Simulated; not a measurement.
# C2H5OSb: results and run times by method

C2H5OSb (SMILES C[CH]1[O][SbH]1) has 9 atoms, and is taken here as neutral and with spin multiplicity 1. A run at the CCSD(T)/def2-TZVPP level (213 basis functions) finished in 1.7 min, on 4 threads of an Arm Neoverse V2. Every run below took under five minutes.

Neighbour distances include: Sb–O 2.05 Å, C–Sb 2.16 Å, C–O 1.37 Å, C–C 1.50 Å. Single points, run with an electronic-structure code. Settings: core potential. Each one ran with 4 threads of an Arm Neoverse V2.

| Method | Basis | Energy (hartree) | Correlation energy (hartree) | HOMO–LUMO gap (eV) | Dipole (D) | Wall time | Notes |
| --- | --- | --- | --- | --- | --- | --- | --- |
| BLYP-D4 | def2-TZVPP (213 functions) | −394.64274 | – | 3.16 | – | 1.5 s |  |
| revPBE-D4 | def2-TZVPP (213 functions) | −394.75217 | – | 3.23 | – | 1.5 s |  |
| B97M-V | def2-TZVPP (213 functions) | −394.70506 | – | 3.46 | – | 7.5 s |  |
| r²SCAN-D4 | def2-TZVPP (213 functions) | −394.73789 | – | 3.53 | 1.85 | 3.7 s | also forces |
| HSE06-D4 | def2-TZVPP (213 functions) | −394.54905 | – | 4.20 | – | 2.3 s |  |
| LC-ωPBE | def2-TZVPP (213 functions) | −394.65461 | – | 9.36 | – | 1.9 s |  |
| PBE0-D4 | def2-TZVPP (213 functions) | −394.55920 | – | 4.96 | – | 2.1 s |  |
| PBE-QIDH | def2-TZVPP (213 functions) | −394.32958 | – | – | – | 4.9 s | 7 frozen orbitals |
| MP2 | def2-QZVPP (403 functions) | −394.00967 | −1.22301 | – | – | 15 s | 7 frozen orbitals |
| RPA@PBE | def2-TZVPP (213 functions) | −394.15010 | −1.42542 | – | – | 5.5 s | 7 frozen orbitals |
| CCSD(T) | def2-TZVPP (213 functions) | −393.76638 | −0.98953 | – | – | 1.7 min | 7 frozen orbitals |

On like hardware and at like settings, PBE-QIDH/def2-TZVPP took about 3.2 times as long as BLYP-D4/def2-TZVPP, RPA@PBE/def2-TZVPP about 3.7 times and CCSD(T)/def2-TZVPP about 67 times. No ratio to BLYP-D4/def2-TZVPP is drawn for r²SCAN-D4/def2-TZVPP or MP2/def2-QZVPP, since the runs differ in settings.

The CCSD(T)/def2-TZVPP run was launched with `dft run in.yaml --threads 4 --pin off --events-out ev --progress --plain --max-ram 10444MiB`.

Each time is the wall time of a single run on a shared host, where other jobs can slow it. The program was a development build of December 2026, and later builds may differ in speed. Unless noted, its times include a search for a lower state from other starts. The results hold for the settings shown, and need not be converged.
